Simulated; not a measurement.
# Timings for Mg3Si: PBE, CCSD(T) and more

Mg3Si has 4 atoms, and is taken here as neutral and with spin multiplicity 1. A run at the CCSD(T)/def2-TZVPP level (138 basis functions) finished in 53 s, on 4 threads of an Intel Xeon at 2.5 GHz, building on an earlier run. Every run below took under a minute.

Neighbour distances: Mg–Si 2.42 to 2.55 Å, Mg–Mg 3.16 to 3.49 Å. Single points, computed with an electronic-structure code. Settings: no search from other starts. Each one ran with 4 threads of an Intel Xeon at 2.5 GHz.

| Method | Basis | Energy (hartree) | Correlation energy (hartree) | HOMO–LUMO gap (eV) | Dipole (D) | Wall time | Notes |
| --- | --- | --- | --- | --- | --- | --- | --- |
| LDA | def2-TZVP (133 functions) | −885.70360 | – | 0.58 | – | 1.2 s | started from an earlier run |
| PBE-D4 | def2-TZVP (133 functions) | −889.16999 | – | 0.61 | – | 2.0 s | started from an earlier run |
| r²SCAN-D4 | def2-TZVP (133 functions) | −889.55799 | – | 0.80 | 3.07 | 4.1 s | started from an earlier run; also forces |
| HF | STO-3G (36 functions) | −876.53705 | – | 7.82 | – | 0.30 s |  |
| BHLYP-D4 | def2-TZVP (133 functions) | −889.65628 | – | 2.93 | – | 3.3 s | started from an earlier run |
| PBE0-D4 | def2-TZVP (133 functions) | −889.23526 | – | 1.87 | – | 2.7 s | started from an earlier run |
| ωB97X-V | def2-TZVP (133 functions) | −889.47182 | – | 4.68 | – | 7.5 s | started from an earlier run |
| MP2 | def2-TZVP (133 functions) | −888.38742 | −0.73088 | – | – | 6.0 s | 8 frozen orbitals; started from an earlier run |
| RPA@PBE | def2-TZVP (133 functions) | −888.75826 | −1.13079 | – | – | 3.2 s | 8 frozen orbitals; started from an earlier run |
| CCSD(T) | def2-TZVPP (138 functions) | −888.44090 | −0.78434 | – | – | 53 s | 8 frozen orbitals; started from an earlier run |

No ratio to PBE-D4/def2-TZVP is drawn for the higher levels, because of different settings or a start from an earlier run.

The CCSD(T)/def2-TZVPP run was launched with `dft run in.yaml --threads 4 --pin off --events-out ev --progress --plain --max-ram 3916MiB`.

Times are wall-clock times, each measured once on a shared host, where other jobs can slow it. The program was a development build of December 2026, and later builds may differ in speed. Results belong to these settings; their convergence is not shown here.
